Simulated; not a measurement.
# Timings for C2H4FO: PBE, CCSD(T) and more

C2H4FO (SMILES CC=O.[F-]) has 8 atoms, and is taken here with a charge of −1 and with spin multiplicity 1. A run at the CCSD(T)/def2-TZVPPD level (222 basis functions) needed 40 s, on 4 threads of an Intel Xeon Platinum 8488C (Sapphire Rapids). Every run below took under a minute.

Neighbour distances: C–O 1.26 Å, C–C 1.53 Å, C–H 1.09 to 1.12 Å. No bond of normal length joins F and C2H4O, which come within 1.78 Å. Single points, computed with an electronic-structure code. Settings: def2-TZVPPD (222 functions). Each run used 4 threads of an Intel Xeon Platinum 8488C (Sapphire Rapids).

| Method | Energy (hartree) | Correlation energy (hartree) | HOMO–LUMO gap (eV) | Wall time | Notes |
| --- | --- | --- | --- | --- | --- |
| PBE-D4 | −253.55410 | – | – | 0.90 s |  |
| r²SCAN-D4 | −253.69648 | – | – | 1.5 s |  |
| B3LYP-D4 | −253.83792 | – | – | 1.4 s |  |
| PBE0-D4 | −253.54835 | – | 5.20 | 1.2 s |  |
| ωB97M-V | −253.73062 | – | – | 3.1 s |  |
| CCSD(T) | −253.37050 | −0.91670 | – | 40 s | 4 frozen orbitals |

With matching settings and hardware, ωB97M-V took about 2.1 times as long as r²SCAN-D4, and CCSD(T) about 26 times.

The CCSD(T) run was launched with `dft run in.yaml --threads 4 --pin off --events-out ev --progress --plain --max-ram 9574MiB`.

Each time is the wall time of a single run on a shared host, where other jobs can slow it. The times of the program are those of a development build of December 2026. Unless noted, its times include a search for a lower state from other starts. Results belong to these settings; their convergence is not shown here.
